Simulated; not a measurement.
# Co3Br6 at 3 levels of theory: results, times and hardware

Co3Br6 has 9 atoms, and is taken here as neutral and with spin multiplicity 2. A run at the r²SCAN-D4/def2-SVP level (285 basis functions) finished in 4.2 min, on 4 threads of an Arm Neoverse V2, building on an earlier run.

Neighbour distances: Co–Br 2.25 to 2.54 Å, Co–Co 2.46 to 2.53 Å. Single points, computed with an electronic-structure code. Settings: unrestricted; no search from other starts. Each run used 4 threads of an Arm Neoverse V2.

| Method | Basis | Energy (hartree) | Wall time | Notes |
| --- | --- | --- | --- | --- |
| PBE-D4 | def2-SVP (285 functions) | −19588.23096 | 71 s | started from an earlier run |
| r²SCAN-D4 | def2-SVP (285 functions) | −19591.18285 | 4.2 min | started from an earlier run |
| HF | STO-3G (162 functions) | −19367.31305 | 3.6 min |  |

No ratio to PBE-D4/def2-SVP is drawn for r²SCAN-D4/def2-SVP, because of a start from an earlier run. ⟨S²⟩ of the unrestricted determinant reaches 7.40, against 0.75 for a pure spin state.

The r²SCAN-D4/def2-SVP run was launched with `dft run in.yaml --threads 4 --pin off --events-out ev --progress --plain --max-ram 6963MiB`.

Times are wall-clock times, each measured once on a host shared with other jobs, which makes it rough. The program was a development build of December 2026, and later builds may differ in speed. The results hold for the settings shown, and need not be converged.
